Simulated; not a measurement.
# CAlOTe: results and run times by method

CAlOTe (SMILES O=[C-][Al+][Te-]) has 4 atoms, and is taken here with a charge of −1 and with spin multiplicity 1. A run at the CCSD(T)/def2-SVPD level (102 basis functions) needed 16 s, on 1 thread of an Arm Neoverse V2. Every run below took under a minute.

Neighbour distances: Al–Te 2.62 Å, Al–C 2.13 Å, C–O 1.16 Å. Single points, computed with an electronic-structure code. Settings: core potential. Each one ran with 1 thread of an Arm Neoverse V2.
- PBE0 (def2-TZVPD, 179 functions; also forces): 7.8 s; energy −623.68791 hartree, HOMO–LUMO gap 2.68 eV
- MP2 (def2-TZVPPD, 184 functions; 11 frozen orbitals): 6.6 s; energy −622.67425 hartree, correlation energy −0.91280 hartree
- CCSD(T) (def2-SVPD, 102 functions; 11 frozen orbitals): 16 s; energy −622.08440 hartree, correlation energy −0.54603 hartree

No ratio to PBE0/def2-TZVPD is drawn for MP2/def2-TZVPPD or CCSD(T)/def2-SVPD, since the runs differ in settings.

Another geometry was used too. Neighbour distances: Al–Te 2.43 Å, Al–C 1.99 Å, C–O 1.24 Å. Single point, run with an electronic-structure code. Settings: def2-SVPD (102 functions); no search from other starts; core potential. r²SCAN-D4 took 2.4 s on 1 thread of an Arm Neoverse V2. Result: energy −623.69369 hartree.

The CCSD(T)/def2-SVPD run was launched with `dft run input.yaml --threads 1 --pin off --max-ram 2610MiB --events-out events.jsonl --progress --plain --runs-dir runs`.

Each time is the wall time of a single run on a host shared with other jobs, which makes it rough. The times of the program are those of a development build of December 2026. Unless noted, its times include a search for a lower state from other starts. The results hold for the settings shown, and need not be converged.
